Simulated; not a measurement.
# Rb2P3 at 2 levels of theory: results, times and hardware

The system is a crystal of composition Rb2P3. A relaxation of cell and atoms at the r²SCAN level (5 atoms, 6×6×2 k mesh) took 5.3 min, on 1 thread of an Arm Neoverse V1. Every run below took under ten minutes.

Starting cell: 5 atoms, space group P-3m1, edges of 4.887, 4.887 and 7.603 Å, angles of 90°, 90° and 120°, 31.45 Å³ per atom. Relaxations of cell and atoms, computed with an electronic-structure code. Settings: a 6×6×2 k mesh; no spin polarisation.

| Method | Basis | Relaxed volume (Å³/atom) | Gap (eV) | Wall time | Hardware |
| --- | --- | --- | --- | --- | --- |
| PBE | PAW, 420 eV | 27.82 | none | 76 s | 1 thread, Arm Neoverse V2 |
| r²SCAN | PAW, 500 eV | 27.12 | none | 5.3 min | 1 thread, Arm Neoverse V1 |

No cost ratio is given, since the runs differ in hardware and settings.

The r²SCAN run was launched with `dft run input.yaml --threads 1 --pin off --max-ram 3072MiB --backend cpu --events-out ev --progress --plain --runs-dir out`.

Each time is the wall time of a single run on a shared host, where other jobs can slow it. The times of the program are those of a development build of December 2026. Results belong to these settings; their convergence is not shown here.
